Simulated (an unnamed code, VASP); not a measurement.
# How long does r²SCAN take for Na2PdSe2?

The system is a crystal of composition Na2PdSe2. A relaxation of cell and atoms at the r²SCAN+rVV10 level (10 atoms, 6×6×2 k mesh) needed 5.0 min in the unnamed code, on 4 threads of an AMD EPYC (Zen 3).

Starting cell: 10 atoms, space group Cmc2_1, edges of 5.659, 5.659 and 11.238 Å, angles of 90°, 90° and 141.9°, 22.20 Å³ per atom. Relaxation of cell and atoms, computed with the unnamed code. Settings: plane waves to 500 eV with PAW; a 6×6×2 k mesh; no spin polarisation. r²SCAN+rVV10 took 5.0 min on 4 threads of an AMD EPYC (Zen 3). Result: relaxed volume 22.03 Å³/atom, gap 1.13 eV.

The cell is the same as at the start above. Single point with forces and stress, computed with VASP 6.6.1. Settings: plane waves to 500 eV with PAW (Na_pv, Pd, Se); a 6×6×2 k mesh; no spin polarisation; PBEsol. Result: gap 0.90 eV, pressure 0.1 GPa, largest force 0.015 eV/Å.

The r²SCAN+rVV10 run was launched with `dft run input.yaml --threads 4 --pin off --max-ram 4608MiB --backend cpu --events-out ev --progress --plain --runs-dir out`.

Times are wall-clock times, each measured once on a shared host, where other jobs can slow it. The unnamed code was a development build of December 2026, and later builds may differ in speed. Gaps are read on the k mesh, which can miss the band edges. The results hold for the settings shown, and need not be converged.
